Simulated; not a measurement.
# S4: results and run times by method

S4 has 4 atoms, and is taken here with a charge of +1 and with spin multiplicity 2. A run at the CCSD(T)/def2-TZVPP level (168 basis functions) needed 56 s, on 4 threads of an Arm Neoverse V1, building on an earlier run. Every run below took under a minute.

Neighbour distances: S–S 2.08 Å. Single points, computed with an electronic-structure code. Settings: unrestricted; no search from other starts. Hardware for each run: 4 threads of an Arm Neoverse V1.

| Method | Basis | Energy (hartree) | Correlation energy (hartree) | Wall time | Notes |
| --- | --- | --- | --- | --- | --- |
| PBE-D4 | def2-TZVP (148 functions) | −1591.85504 | – | 1.9 s | started from an earlier run |
| B97M-V | def2-TZVP (148 functions) | −1592.09300 | – | 7.5 s | started from an earlier run |
| r²SCAN-D4 | def2-TZVP (148 functions) | −1592.40225 | – | 5.5 s | started from an earlier run; also forces |
| HF | 6-31G (52 functions) | −1589.47115 | – | 0.30 s |  |
| B3LYP-D4 | def2-TZVP (148 functions) | −1592.57666 | – | 2.9 s | started from an earlier run |
| PBE0-D4 | def2-TZVP (148 functions) | −1591.96005 | – | 3.1 s | started from an earlier run |
| ωB97M-V | def2-TZVP (148 functions) | −1592.42430 | – | 8.5 s | started from an earlier run |
| MP2 | def2-TZVP (148 functions) | −1590.51067 | −0.66118 | 1.9 s | 20 frozen orbitals; started from an earlier run |
| RPA@PBE | def2-TZVP (148 functions) | −1590.88401 | −1.09308 | 2.7 s | 20 frozen orbitals; started from an earlier run |
| CCSD(T) | def2-TZVPP (168 functions) | −1590.60647 | −0.75664 | 56 s | 20 frozen orbitals; started from an earlier run |

No ratio to PBE-D4/def2-TZVP is drawn for the higher levels, because of different settings or a start from an earlier run.

The CCSD(T)/def2-TZVPP run was launched with `dft run in.yaml --threads 4 --pin off --events-out ev --progress --plain --max-ram 3916MiB`.

Times are wall-clock times, each measured once on a shared host, where other jobs can slow it. The times of the program are those of a development build of December 2026. The results hold for the settings shown, and need not be converged.
